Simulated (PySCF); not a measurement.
# C6H15Cl3SSi2 at 2 levels of theory: results, times and hardware

C6H15Cl3SSi2 (SMILES CC(C)(C)S[Si](C)(Cl)[Si](C)(Cl)Cl) has 27 atoms, and is taken here as neutral and with spin multiplicity 1. An NMR calculation at the PBE0/pcSseg-1 level (321 basis functions) finished in 90 s in PySCF, on 2 threads of an Intel Xeon Platinum 8488C (Sapphire Rapids). Every run below took under five minutes.

Neighbour distances include: Si–Cl 2.07 to 2.09 Å, Si–S 2.13 Å, Si–Si 2.34 Å, C–S 1.87 Å. NMR calculations, computed with PySCF 2.14.0 (with in-house routines). Settings: pcSseg-1 (321 functions); density fitting. Each run used 2 threads of an Intel Xeon Platinum 8488C (Sapphire Rapids).
- KT3: 75 s; mean C shielding 151.9 ppm, mean H shielding 30.08 ppm, HOMO–LUMO gap 4.44 eV
- PBE0 (also field gradients): 90 s; mean C shielding 154.2 ppm, mean H shielding 30.04 ppm, HOMO–LUMO gap 6.39 eV

No ratio is drawn from the two times, since the runs differ in settings.

Each time is the wall time of a single run on a shared host, where other jobs can slow it. Results belong to these settings; their convergence is not shown here.
